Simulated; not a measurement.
# How long does r²SCAN take for Si3H4Te?

Si3H4Te (SMILES [SiH3][Si][SiH]=[Te]) has 8 atoms, and is taken here as neutral and with spin multiplicity 1. A run at the r²SCAN-D4/def2-SVP level (100 basis functions) needed 1.0 s, on 2 threads of an Intel Xeon 6975P-C (Granite Rapids). Every run below took under ten seconds.

Neighbour distances: Si–Te 2.36 Å, Si–Si 2.28 to 2.30 Å, Si–H 1.47 to 1.48 Å. Single points, run with an electronic-structure code. Each one ran with 2 threads of an Intel Xeon 6975P-C (Granite Rapids).
- r²SCAN-D4 (def2-SVP, 100 functions; no search from other starts; core potential): 1.0 s; energy −1138.58994 hartree, HOMO–LUMO gap 0.47 eV
- HF (STO-3G, 58 functions): 0.40 s; energy −7406.20902 hartree

No cost ratio is given, since the runs differ in settings.

The r²SCAN-D4/def2-SVP run was launched with `dft run input.yaml --threads 2 --pin off --max-ram 4350MiB --events-out events.jsonl --progress --plain --runs-dir runs`.

Times are wall-clock times, each measured once on a shared host, where other jobs can slow it. The times of the program are those of a development build of December 2026. Unless noted, its times include a search for a lower state from other starts. The results hold for the settings shown, and need not be converged.
